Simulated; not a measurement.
# Timings for Al4Sb3: PBE, PBE0 and more

Al4Sb3 has 7 atoms, and is taken here with a charge of −1 and with spin multiplicity 1. A run at the PBE0-D4/def2-TZVP level (298 basis functions) needed 13 s, on 4 threads of an Arm Neoverse V1. Every run below took under a minute.

Neighbour distances: Al–Sb 2.57 Å, Al–Al 2.78 Å. No bond of normal length joins Al3Sb3 and Al, which come within 3.22 Å. Single points, run with an electronic-structure code. Settings: def2-TZVP (298 functions); no search from other starts; core potential. Each one ran with 4 threads of an Arm Neoverse V1.

| Method | Energy (hartree) | HOMO–LUMO gap (eV) | Wall time | Notes |
| --- | --- | --- | --- | --- |
| PBE-D4 | −1690.24709 | 0.69 | 6.0 s | started from an earlier run |
| r²SCAN-D4 | −1690.93961 | 0.83 | 15 s | started from an earlier run |
| PBE0-D4 | −1690.35231 | 1.91 | 13 s |  |

No ratio to PBE-D4 is drawn for r²SCAN-D4 or PBE0-D4, because of different settings or a start from an earlier run.

The PBE0-D4 run was launched with `dft run in.yaml --threads 4 --pin off --events-out ev --progress --plain --max-ram 6963MiB`.

Times are wall-clock times, each measured once on a shared host, where other jobs can slow it. The times of the program are those of a development build of December 2026. Results belong to these settings; their convergence is not shown here.
